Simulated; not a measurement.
# The cost of calculations on Ti2SnO6

The system is a crystal of composition Ti2SnO6. A run at the r²SCAN level (9 atoms, 6×6×4 k mesh) needed 2.5 min, on 4 threads of an Arm Neoverse V1.

Cell: 9 atoms, space group C2, edges of 5.766, 5.766 and 6.287 Å, angles of 90.6°, 90.6° and 58.8°, 19.87 Å³ per atom. Single points with forces, stress, bands on a path, DOS, Bader charges, populations and fields on a grid, computed with an electronic-structure code. Settings: a 6×6×4 k mesh; no spin polarisation. Each one ran with 4 threads of an Arm Neoverse V1.
- PBE (plane waves to 420 eV with PAW): 1.8 min; gap 3.56 eV, pressure 0.0 GPa, largest force 0.010 eV/Å
- PBEsol (plane waves to 420 eV with PAW): 1.8 min; gap 3.51 eV, pressure −2.6 GPa, largest force 0.203 eV/Å
- r²SCAN (plane waves to 500 eV with PAW): 2.5 min; gap 4.06 eV, pressure −2.8 GPa, largest force 0.289 eV/Å

No ratio to PBE is drawn for r²SCAN, since the runs differ in settings.

The r²SCAN run was launched with `dft run input.yaml --threads 4 --pin off --max-ram 8192MiB --backend cpu --events-out ev --progress --plain --runs-dir out`.

Each time is the wall time of a single run on a shared host, where other jobs can slow it. The times of the program are those of a development build of December 2026. Gaps are read on the k mesh, which can miss the band edges. Results belong to these settings; their convergence is not shown here.
